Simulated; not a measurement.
# Timings for CH7AlBN: HF and r²SCAN

CH7AlBN has 11 atoms, and is taken here with a charge of +1 and with spin multiplicity 2. A run at the r²SCAN-D4/def2-SVP level (95 basis functions) needed 3.9 s, on 2 threads of an Arm Neoverse V1. Every run below took under ten seconds.

Neighbour distances include: Al–N 2.07 Å, Al–C 2.15 Å, Al–B 2.42 Å, B–N 1.46 Å. Single points, run with an electronic-structure code. Settings: unrestricted. Each one ran with 2 threads of an Arm Neoverse V1.

| Method | Basis | Energy (hartree) | Wall time | Notes |
| --- | --- | --- | --- | --- |
| r²SCAN-D4 | def2-SVP (95 functions) | −363.79134 | 3.9 s | no search from other starts |
| HF | STO-3G (31 functions) | −358.45318 | 0.16 s |  |

No cost ratio is given, since the runs differ in settings.

The r²SCAN-D4/def2-SVP run was launched with `dft run input.yaml --threads 2 --pin off --max-ram 4350MiB --events-out events.jsonl --progress --plain --runs-dir runs`.

Each time is the wall time of a single run on a host shared with other jobs, which makes it rough. The times of the program are those of a development build of December 2026. Unless noted, its times include a search for a lower state from other starts. Results belong to these settings; their convergence is not shown here.
